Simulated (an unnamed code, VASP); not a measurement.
# What HSE06 cost for Mg16Sn5Si3

The system is a periodic cell of composition Mg16Sn5Si3. A run at the HSE06 level (96 atoms, 1×1×1 k mesh) finished in 54 s in the unnamed code, on one NVIDIA GB200 GPU and 8 threads of an Arm Neoverse V2.

Cell: 96 atoms, space group P1, edges of 13.178 Å, angles of 90°, 23.84 Å³ per atom. Single points with forces, populations and analysis of states, computed with the unnamed code. Settings: a 1×1×1 k mesh; no spin polarisation. Each one ran with one NVIDIA GB200 GPU and 8 threads of an Arm Neoverse V2.

| Method | Basis | Gap (eV) | Largest force (eV/Å) | Wall time |
| --- | --- | --- | --- | --- |
| r²SCAN | PAW, 500 eV | 0.29 | 0.078 | 5.9 s |
| HSE06 | PAW, 420 eV | 0.40 | 0.053 | 54 s |

No ratio is drawn from the two times, since the runs differ in settings.

The cell is the same as above. Single point with forces and stress, run with VASP 6.6.1. Settings: plane waves to 500 eV with PAW (Mg, Si, Sn_d); a 1×1×1 shifted k mesh; no spin polarisation; symmetry off; PBEsol with 1 MPI rank on an Intel Xeon Platinum 8488C (Sapphire Rapids). Result: pressure −0.1 GPa, largest force 0.020 eV/Å.

The HSE06 run was launched with `dft run in.yaml --threads 8 --pin off --max-ram 118750MiB --runs-dir r --events-out ev --progress --plain --backend cuda --devices 0, --max-vram 170GiB`.

Times are wall-clock times, each measured once on a host shared with other jobs, which makes it rough. Other jobs may have used the GPU too. The unnamed code was a development build of December 2026, and later builds may differ in speed. Gaps are read on the k mesh, which can miss the band edges. The results hold for the settings shown, and need not be converged.
